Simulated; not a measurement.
# How long does CCSD(T) take for ZnSiH2O?

ZnSiH2O has 5 atoms, and is taken here with a charge of +1 and with spin multiplicity 2. A run at the CCSD(T)/def2-TZVPP level (165 basis functions) finished in 46 s, on 2 threads of an Intel Xeon Platinum 8581C (Emerald Rapids).

Neighbour distances: Zn–Si 2.76 Å, Si–O 1.53 Å, Si–H 1.49 Å. Single points, run with an electronic-structure code. Settings: unrestricted. Hardware for each run: 2 threads of an Intel Xeon Platinum 8581C (Emerald Rapids).

| Method | Basis | Energy (hartree) | Correlation energy (hartree) | Wall time | Notes |
| --- | --- | --- | --- | --- | --- |
| PBE-D4 | def2-TZVPP (165 functions) | −2144.52362 | – | 9.5 s |  |
| r²SCAN-D4 | def2-TZVPP (165 functions) | −2144.93156 | – | 15 s |  |
| B3LYP-D4 | def2-TZVPP (165 functions) | −2145.09413 | – | 9.5 s |  |
| PBE0-D4 | def2-TZVPP (165 functions) | −2144.56115 | – | 7.5 s |  |
| ωB97M-V | def2-TZVPP (165 functions) | −2144.86440 | – | 21 s |  |
| B2PLYP | def2-TZVPP (165 functions) | −2144.56066 | – | 8.0 s | 15 frozen orbitals |
| MP2 | def2-QZVPP (287 functions) | −2143.39584 | −0.82765 | 66 s | 15 frozen orbitals |
| CCSD(T) | def2-TZVPP (165 functions) | −2143.30758 | −0.79296 | 46 s | 15 frozen orbitals |

No ratio to PBE-D4/def2-TZVPP is drawn for the higher levels, because of different settings or searches for a lower state. ⟨S²⟩ of the unrestricted determinant reaches 1.06, against 0.75 for a pure spin state. The T1 diagnostic reaches 0.049, so coupled cluster is less dependable here than usual.

The CCSD(T)/def2-TZVPP run was launched with `dft run in.yaml --threads 2 --pin off --events-out ev --progress --plain --max-ram 4352MiB`.

Times are wall-clock times, each measured once on a shared host, where other jobs can slow it. The times of the program are those of a development build of December 2026. Unless noted, its times include a search for a lower state from other starts. The results hold for the settings shown, and need not be converged.
